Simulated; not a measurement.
# Timings for MgC63: PBEsol and HSE06

The system is a supercell of composition MgC63 with a charge of −1 per cell. A run at the HSE06 level (64 atoms, 1×1×1 shifted k mesh) finished in 5.9 min, on 7 threads of an Arm Neoverse V2.

Starting cell: 64 atoms, edges of 7.108 Å, angles of 90°, 5.61 Å³ per atom. Relaxation of the atoms, run with an electronic-structure code. Further output: populations. Settings: plane waves to 420 eV with PAW; a 1×1×1 shifted k mesh; spin-polarised; symmetry off. PBEsol took 38 s on 7 threads of an Arm Neoverse V2. Result: no gap, net moment 1.00 μB.

Cell: 64 atoms, edges of 7.108 Å, angles of 90°, 5.61 Å³ per atom. Its atoms' positions may differ from those above. Single point with forces, populations and analysis of states, computed with an electronic-structure code. Settings: plane waves to 420 eV with PAW; a 1×1×1 shifted k mesh; spin-polarised; symmetry off. HSE06 took 5.9 min on 7 threads of an Arm Neoverse V2. Result: largest force 1.001 eV/Å.

At one k point in this cell, the results of HSE06 may be off. The forces show that the atoms are well away from equilibrium.

The HSE06 run was launched with `dft run in.yaml --threads 7 --pin off --max-ram 13300MiB --runs-dir r --events-out ev --progress --plain`.

Times are wall-clock times, each measured once on a host shared with other jobs, which makes it rough. The program was a development build of December 2026, and later builds may differ in speed. With spin, its times can include a search for a lower state. The 1×1×1 mesh is coarse, and a denser one would cost more. Results belong to these settings; their convergence is not shown here.
